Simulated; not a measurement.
# What HF and r²SCAN cost for InGeSiH2

InGeSiH2 (SMILES [Ge][SiH][In].[H]) has 5 atoms, and is taken here as neutral and with spin multiplicity 2. A run at the r²SCAN-D4/def2-SVP level (86 basis functions) took 12 s, on 1 thread of an Arm Neoverse V1. Every run below took under a minute.

Neighbour distances: In–Si 2.76 Å, Ge–Si 2.35 Å, Si–H 1.51 Å. No bond of normal length joins InGeSiH and H, which come within 1.98 Å. Single points, computed with an electronic-structure code. Settings: unrestricted. Each run used 1 thread of an Arm Neoverse V1.
- r²SCAN-D4 (def2-SVP, 86 functions; no search from other starts; core potential): 12 s; energy −2557.45814 hartree
- HF (STO-3G, 56 functions): 17 s; energy −8021.19937 hartree

No ratio is drawn from the two times, since the runs differ in settings.

The r²SCAN-D4/def2-SVP run was launched with `dft run input.yaml --threads 1 --pin off --max-ram 2610MiB --events-out events.jsonl --progress --plain --runs-dir runs`.

Times are wall-clock times, each measured once on a host shared with other jobs, which makes it rough. The program was a development build of December 2026, and later builds may differ in speed. Unless noted, its times include a search for a lower state from other starts. Results belong to these settings; their convergence is not shown here.
